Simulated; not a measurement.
Timings for C2H9GeO2: r²SCAN and PBE0

C2H9GeO2 (SMILES [CH3][Ge]([CH3])([OH])[OH2+]) has 14 atoms, and is taken here with a charge of +1 and with spin multiplicity 3, which need not be its ground state. A run at the PBE0/def2-SVPD level (196 basis functions) finished in 53 s, on 2 threads of an Intel Xeon at 2.5 GHz (Skylake/Cascade Lake). Every run below took under a minute.

Neighbour distances: Ge–O 1.75 to 2.04 Å, Ge–C 1.91 Å, O–H 0.97 Å, C–H 1.10 Å. Single point, run with an electronic-structure code. Settings: def2-SVPD (196 functions); unrestricted. PBE0 took 53 s on 2 threads of an Intel Xeon at 2.5 GHz (Skylake/Cascade Lake). Result: energy −2307.69441 hartree.

Another geometry was used too. Neighbour distances: Ge–O 1.70 to 2.26 Å, Ge–C 1.98 to 1.99 Å, O–H 0.96 to 0.97 Å, C–H 1.08 to 1.09 Å. Single point, computed with an electronic-structure code. Settings: def2-SVP (133 functions); unrestricted; no search from other starts. r²SCAN-D4 took 9.9 s on 2 threads of an Intel Xeon at 2.5 GHz (Skylake/Cascade Lake). Result: energy −2308.07900 hartree.

The PBE0/def2-SVPD run was launched with:
    dft run input.yaml --threads 2 --pin off --max-ram 4350MiB --events-out events.jsonl --progress --plain --runs-dir runs

Times are wall-clock times, each measured once on a shared host, where other jobs can slow it. The program was a development build of December 2026, and later builds may differ in speed. Unless noted, its times include a search for a lower state from other starts. The results hold for the settings shown, and need not be converged.
